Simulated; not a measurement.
# Timings for GaBH3O: PBE, CCSD(T) and more

GaBH3O has 6 atoms, and is taken here as neutral and with spin multiplicity 2. A run at the CCSD(T)/def2-SVP level (75 basis functions) took 13 s, on 1 thread of an Arm Neoverse V2. Every run below took under a minute.

Neighbour distances: Ga–B 1.99 Å, B–O 1.31 Å, Ga–H 1.56 Å, O–H 0.97 Å. Single points, computed with an electronic-structure code. Settings: def2-SVP (75 functions); unrestricted. Each run used 1 thread of an Arm Neoverse V2.

| Method | Energy (hartree) | Correlation energy (hartree) | Wall time | Notes |
| --- | --- | --- | --- | --- |
| PBE | −2025.95026 | – | 2.2 s |  |
| SVWN5 | −2022.51219 | – | 1.2 s |  |
| r²SCAN | −2026.30628 | – | 6.6 s |  |
| HF | −2024.18520 | – | 1.1 s |  |
| B3LYP | −2026.42318 | – | 3.3 s |  |
| PBE0-D4 | −2025.99959 | – | 3.3 s |  |
| ωB97M-V | −2026.21920 | – | 15 s |  |
| MP2 | −2024.65316 | −0.46796 | 1.2 s | 11 frozen orbitals |
| CCSD(T) | −2024.68492 | −0.49972 | 13 s | 11 frozen orbitals |

No ratio to PBE is drawn for the higher levels, because of different settings or searches for a lower state. MP2 gives 94 % of the correlation energy of CCSD(T).

The CCSD(T) run was launched with `dft run run.yaml --threads 1 --pin off --max-ram 3480MiB --events-out events.jsonl --progress --plain --runs-dir runs`.

Each time is the wall time of a single run on a shared host, where other jobs can slow it. The program was a development build of December 2026, and later builds may differ in speed. Unless noted, its times include a search for a lower state from other starts. The results hold for the settings shown, and need not be converged.
